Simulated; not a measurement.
# C3H9NSSi2: results and run times by method

C3H9NSSi2 (SMILES N#CC([SiH3])SC[SiH3]) has 16 atoms, and is taken here as neutral and with spin multiplicity 1. A run at the r²SCAN-D4/def2-SVP level (155 basis functions) needed 2.1 s, on 4 threads of an Arm Neoverse V2. Every run below took under ten seconds.

Neighbour distances include: C–S 1.83 to 1.84 Å, Si–C 1.91 to 1.93 Å, C–N 1.15 Å, C–C 1.42 Å. Single points, computed with an electronic-structure code. Each one ran with 4 threads of an Arm Neoverse V2.
- r²SCAN-D4 (def2-SVP, 155 functions; no search from other starts): 2.1 s; energy −1151.00486 hartree
- HF (STO-3G, 56 functions): 0.22 s; energy −1135.58087 hartree

No ratio is drawn from the two times, since the runs differ in settings.

The r²SCAN-D4/def2-SVP run was launched with `dft run input.yaml --threads 4 --pin off --max-ram 7830MiB --events-out events.jsonl --progress --plain --runs-dir runs`.

Times are wall-clock times, each measured once on a shared host, where other jobs can slow it. The program was a development build of December 2026, and later builds may differ in speed. Unless noted, its times include a search for a lower state from other starts. Results belong to these settings; their convergence is not shown here.
